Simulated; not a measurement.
# What PBE and CCSD(T) cost for SiNHO

SiNHO has 4 atoms, and is taken here with a charge of +1 and with spin multiplicity 4, which need not be its ground state. A run at the CCSD(T)/def2-QZVPP level (214 basis functions) finished in 89 s, on 4 threads of an Arm Neoverse V2. Every run below took under five minutes.

Neighbour distances: Si–N 1.78 Å, N–O 1.34 Å, O–H 0.97 Å. Single points, computed with an electronic-structure code. Settings: unrestricted.

| Method | Basis | Energy (hartree) | Correlation energy (hartree) | Wall time | Hardware | Notes |
| --- | --- | --- | --- | --- | --- | --- |
| BLYP | def2-QZVPP (214 functions) | −419.64358 | – | 15 s | 1 thread, Arm Neoverse V2 |  |
| PBE | def2-QZVPP (214 functions) | −419.36765 | – | 14 s | 1 thread, Arm Neoverse V2 |  |
| B97M-V | def2-QZVPP (214 functions) | −419.52588 | – | 49 s | 1 thread, Arm Neoverse V2 |  |
| r²SCAN | def2-QZVPP (214 functions) | −419.55048 | – | 33 s | 1 thread, Arm Neoverse V2 |  |
| HF | def2-QZVPP (214 functions) | −418.44836 | – | 47 s | 1 thread, Arm Neoverse V2 |  |
| B3LYP | def2-QZVPP (214 functions) | −419.65961 | – | 11 s | 1 thread, Arm Neoverse V2 |  |
| PBE0 | def2-QZVPP (214 functions) | −419.37558 | – | 11 s | 1 thread, Arm Neoverse V2 |  |
| ωB97M-V | def2-QZVPP (214 functions) | −419.57948 | – | 59 s | 1 thread, Arm Neoverse V2 |  |
| B2PLYP | def2-QZVPP (214 functions) | −419.43872 | – | 31 s | 1 thread, Arm Neoverse V2 | 7 frozen orbitals |
| RPA@PBE | cc-pVDZ (51 functions) | −418.96287 | −0.63348 | 3.3 s | 1 thread, AMD EPYC 7R13 (Zen 3) | 7 frozen orbitals |
| CCSD(T) | def2-QZVPP (214 functions) | −418.98374 | −0.53537 | 89 s | 4 threads, Arm Neoverse V2 | 7 frozen orbitals |
| CCSDT(Q) | cc-pVDZ (51 functions) | −418.79465 | −0.41483 | 42 s | 1 × NVIDIA H100 + 2 threads, AMD EPYC 7R13 (Zen 3) | 7 frozen orbitals |

No ratio to PBE/def2-QZVPP is drawn for the higher levels, because of different hardware or settings or searches for a lower state. The T1 diagnostic reaches 0.048, so coupled cluster is less dependable here than usual.

The CCSD(T)/def2-QZVPP run was launched with `dft run in.yaml --threads 4 --pin off --events-out ev --progress --plain --max-ram 9574MiB`.

Each time is the wall time of a single run on a host shared with other jobs, which makes it rough. Other jobs may have used the GPU too. The program was a development build of December 2026, and later builds may differ in speed. Unless noted, its times include a search for a lower state from other starts. The results hold for the settings shown, and need not be converged.
